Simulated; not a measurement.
What PBE and r²SCAN cost for MgLaNi4

The system is a crystal of composition MgLaNi4. A run at the r²SCAN level (6 atoms, 8×8×8 k mesh) needed 79 s, on 4 threads of an Arm Neoverse N1.

Cell: 6 atoms, space group F-43m, edges of 5.053 Å, angles of 60°, 15.20 Å³ per atom. Single points with forces and stress, computed with an electronic-structure code. Settings: an 8×8×8 k mesh. Each run used 4 threads of an Arm Neoverse N1.

Method  Basis        Gap (eV)  Pressure (GPa)  Largest force (eV/Å)  Net moment (μB)  Wall time  Notes
PBE     PAW, 420 eV  none      0.0             0.002                 –                7.1 s      no spin polarisation
r²SCAN  PAW, 500 eV  none      −3.1            0.068                 0.72             79 s       spin-polarised; also populations and fields on a grid

No cost ratio is given, since the runs differ in settings.

Starting cell: 6 atoms, space group F-43m, edges of 5.040 Å, angles of 60°, 15.09 Å³ per atom. Relaxation of the atoms, computed with an electronic-structure code. Further output: populations. Settings: plane waves to 500 eV with PAW; an 8×8×8 k mesh; spin-polarised. r²SCAN took 45 s on 4 threads of an Intel Xeon Platinum 8488C (Sapphire Rapids). Result: no gap, net moment 0.72 μB.

The r²SCAN (single point) run was launched with:
    dft run input.yaml --threads 4 --pin off --max-ram 7168MiB --backend cpu --events-out ev --progress --plain --runs-dir out

Times are wall-clock times, each measured once on a shared host, where other jobs can slow it. The times of the program are those of a development build of December 2026. With spin, its times can include a search for a lower state. Results belong to these settings; their convergence is not shown here.
